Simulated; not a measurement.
# How long does HSE06 take for Li32NF31?

The system is a supercell of composition Li32NF31 with a charge of −2 per cell. A run at the HSE06 level (64 atoms, 1×1×1 shifted k mesh) took 81 s, on 7 threads of an Arm Neoverse V2. Every run below took under five minutes.

Cell: 64 atoms, edges of 8.015 Å, angles of 90°, 8.05 Å³ per atom. Single point with forces, populations and analysis of states, computed with an electronic-structure code. Settings: plane waves to 420 eV with PAW; a 1×1×1 shifted k mesh; no spin polarisation; symmetry off. HSE06 took 81 s on 7 threads of an Arm Neoverse V2. Result: gap 5.34 eV, largest force 0.077 eV/Å.

Starting cell: 64 atoms, edges of 8.015 Å, angles of 90°, 8.05 Å³ per atom. Its atoms' positions may differ from those above. Relaxation of the atoms, computed with an electronic-structure code. Further output: populations. Settings: plane waves to 420 eV with PAW; a 1×1×1 shifted k mesh; no spin polarisation; symmetry off. PBEsol took 18 s on 7 threads of an Arm Neoverse V2. Result: gap 3.72 eV.

The HSE06 run was launched with `dft run in.yaml --threads 7 --pin off --max-ram 13300MiB --runs-dir r --events-out ev --progress --plain`.

Each time is the wall time of a single run on a host shared with other jobs, which makes it rough. The times of the program are those of a development build of December 2026. Gaps lie between the cell's highest filled and lowest empty level on the k mesh. The 1×1×1 mesh is coarse, and a denser one would cost more. The results hold for the settings shown, and need not be converged.
